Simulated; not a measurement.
# How long does CCSDT(Q) take for H2Se?

H2Se (SMILES [SeH2]) has 3 atoms, and is taken here as neutral and with spin multiplicity 3, which need not be its ground state. A run at the CCSDT(Q)/cc-pVTZ level (71 basis functions) finished in 20 s, on one NVIDIA H100 GPU and 2 threads of an AMD EPYC 7R13 (Zen 3). Every run below took under a minute.

Neighbour distances: Se–H 1.44 Å. Single points, computed with an electronic-structure code. Settings: STO-3G (20 functions); unrestricted. Each run used 1 thread of an Arm Neoverse V1.

| Method | Energy (hartree) | Correlation energy (hartree) | Wall time | Notes |
| --- | --- | --- | --- | --- |
| PBE | −2375.34551 | – | 1.1 s |  |
| revPBE | −2375.55990 | – | 1.1 s |  |
| r²SCAN | −2375.85469 | – | 3.3 s |  |
| HF | −2374.41077 | – | 0.14 s |  |
| B3LYP | −2375.76339 | – | 1.3 s |  |
| HSE06 | −2375.55127 | – | 1.6 s |  |
| PBE0 | −2375.55239 | – | 1.2 s |  |
| B2PLYP | −2375.43457 | – | 1.4 s | 9 frozen orbitals |
| MP2 | −2374.42867 | −0.01790 | 0.14 s | 9 frozen orbitals |
| RPA@PBE | −2374.47057 | −0.06891 | 1.3 s | 9 frozen orbitals |
| CCSD(T) | −2374.44260 | −0.03183 | 0.22 s | 9 frozen orbitals |
| CCSDT | −2374.44270 | −0.03193 | 0.40 s | 9 frozen orbitals |
| CCSDT(Q) | −2374.44270 | −0.03193 | 0.60 s | 9 frozen orbitals |
| CCSDTQ | −2374.44270 | −0.03193 | 55 s | 9 frozen orbitals |
| full CI | −2374.44270 | – | 0.34 s | 9 frozen orbitals |

No ratio to PBE is drawn for the higher levels, because of different settings or searches for a lower state. CCSDTQ lies 0.10 millihartree below CCSD(T).

Another geometry was used too. Neighbour distances: Se–H 1.47 Å. Single points, computed with an electronic-structure code.

| Method | Basis | Energy (hartree) | Correlation energy (hartree) | Wall time | Hardware | Notes |
| --- | --- | --- | --- | --- | --- | --- |
| PBE | cc-pVTZ (71 functions) | −2402.24791 | – | 2.5 s | 1 thread, AMD EPYC 7R13 (Zen 3) | unrestricted |
| FIC-NEVPT4(SD)(8,7) | cc-pVDZ (37 functions) | −2400.93294 | – | 9.0 s | 1 thread, Arm Neoverse V2 | frozen core; restricted open-shell |
| CCSDT(Q) | cc-pVTZ (71 functions) | −2401.06077 | −0.18179 | 20 s | 1 × NVIDIA H100 + 2 threads, AMD EPYC 7R13 (Zen 3) | 14 frozen orbitals; unrestricted |

No ratio to PBE/cc-pVTZ is drawn for FIC-NEVPT4(SD)(8,7)/cc-pVDZ or CCSDT(Q)/cc-pVTZ, since the runs differ in hardware or settings. A busy host probably lengthened the run of CCSDT(Q)/cc-pVTZ.

The CCSDT(Q)/cc-pVTZ run was launched with `dft run in.yaml --threads 2 --pin off --events-out ev --progress --plain --max-ram 24576MiB --backend cuda --devices 0, --max-vram 18GiB`.

Each time is the wall time of a single run on a host shared with other jobs, which makes it rough. Other jobs may have used the GPU too. The times of the program are those of a development build of December 2026. Unless noted, its times include a search for a lower state from other starts. Results belong to these settings; their convergence is not shown here.
